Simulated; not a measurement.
# Timings for CH5FGaGe: PBE0, CCSD(T) and more

CH5FGaGe has 9 atoms, and is taken here with a charge of +1 and with spin multiplicity 1. A run at the CCSD(T)/def2-SVP level (117 basis functions) finished in 17 s, on 2 threads of an AMD EPYC 7R43 (Zen 3).

Neighbour distances include: Ga–Ge 2.90 Å, Ge–F 1.93 Å, Ga–F 1.99 Å, Ge–C 1.96 Å. Single points, run with an electronic-structure code. Hardware for each run: 2 threads of an AMD EPYC 7R43 (Zen 3).

| Method | Basis | Energy (hartree) | Correlation energy (hartree) | HOMO–LUMO gap (eV) | Wall time | Notes |
| --- | --- | --- | --- | --- | --- | --- |
| PBE0 | def2-TZVPD (230 functions) | −4141.99046 | – | 7.30 | 13 s | also forces |
| MP2 | def2-TZVPP (228 functions) | −4139.58320 | −0.88548 | – | 7.2 s | 20 frozen orbitals |
| CCSD(T) | def2-SVP (117 functions) | −4138.80324 | −0.78828 | – | 17 s | 20 frozen orbitals |

No ratio to PBE0/def2-TZVPD is drawn for MP2/def2-TZVPP or CCSD(T)/def2-SVP, since the runs differ in settings.

The CCSD(T)/def2-SVP run was launched with `dft run input.yaml --threads 2 --pin off --max-ram 4350MiB --events-out events.jsonl --progress --plain --runs-dir runs`.

Times are wall-clock times, each measured once on a shared host, where other jobs can slow it. The program was a development build of December 2026, and later builds may differ in speed. Unless noted, its times include a search for a lower state from other starts. The results hold for the settings shown, and need not be converged.
